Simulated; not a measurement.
# How long does PBE0 take for C19H14N2S4?

C19H14N2S4 has 39 atoms, and is taken here with a charge of −1 and with spin multiplicity 2. A run at the PBE0-D4/def2-TZVP level (883 basis functions) finished in 29 s, on one NVIDIA H100 GPU and 2 threads of an AMD EPYC 7R13 (Zen 3). Every run below took under a minute.

Neighbour distances: C–S 1.75 to 1.77 Å, C–N 1.18 to 1.45 Å, C–C 1.39 to 1.44 Å, C–H 1.10 to 1.12 Å. Single points, computed with an electronic-structure code. Settings: def2-TZVP (883 functions); unrestricted; no search from other starts; density fitting. Each one ran with one NVIDIA H100 GPU and 2 threads of an AMD EPYC 7R13 (Zen 3).

| Method | Energy (hartree) | Wall time | Notes |
| --- | --- | --- | --- |
| PBE-D4 | −2433.43915 | 14 s | started from an earlier run |
| PBE0-D4 | −2433.59307 | 29 s |  |
| r²SCANh-D4 | −2434.48038 | 25 s | started from an earlier run |

No ratio to PBE-D4 is drawn for PBE0-D4 or r²SCANh-D4, because of different settings or a start from an earlier run. The highest filled level lies above zero in at least one run, where the extra charge is then held only by the finite basis.

Another geometry was used too. Neighbour distances: C–S 1.56 to 1.93 Å, C–N 0.96 to 1.69 Å, C–C 1.25 to 1.63 Å, C–H 0.98 to 1.30 Å. The geometry need not be a minimum. Single point, computed with an electronic-structure code. Settings: def2-mTZVPP (587 functions); restricted open-shell; density fitting. r²SCAN took 39 s on one NVIDIA H100 GPU and 2 threads of an AMD EPYC 7R13 (Zen 3). Result: energy −2433.94646 hartree.

The PBE0-D4/def2-TZVP run was launched with `dft run in.yaml --threads 2 --pin off --events-out ev --progress --plain --max-ram 32768MiB --backend cuda --devices 0, --max-vram 18GiB`.

Times are wall-clock times, each measured once on a shared host, where other jobs can slow it. Other jobs may have used the GPU too. The times of the program are those of a development build of December 2026. Unless noted, its times include a search for a lower state from other starts. Results belong to these settings; their convergence is not shown here.
